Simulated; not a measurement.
# What HF and PBE0 cost for HBrF

HBrF has 3 atoms, and is taken here with a charge of −1 and with spin multiplicity 1. A run at the PBE0-D4/def2-TZVPD level (106 basis functions) needed 5.0 s, on 1 thread of an Arm Neoverse N1. Every run below took under ten seconds.

No bond of normal length joins F, Br and H, which come within 2.89 Å. Single points with forces, run with an electronic-structure code. Settings: def2-TZVPD (106 functions).
- HF: 1.2 s on 1 thread of an Arm Neoverse V1; energy −2672.26681 hartree
- PBE0-D4: 5.0 s on 1 thread of an Arm Neoverse N1; energy −2674.12247 hartree

No cost ratio is given, since the runs differ in hardware.

The PBE0-D4 run was launched with `dft run input.yaml --threads 1 --pin off --max-ram 2560MiB --backend cpu --events-out ev --progress --plain --runs-dir out`.

Times are wall-clock times, each measured once on a shared host, where other jobs can slow it. The times of the program are those of a development build of December 2026. Unless noted, its times include a search for a lower state from other starts. Results belong to these settings; their convergence is not shown here.
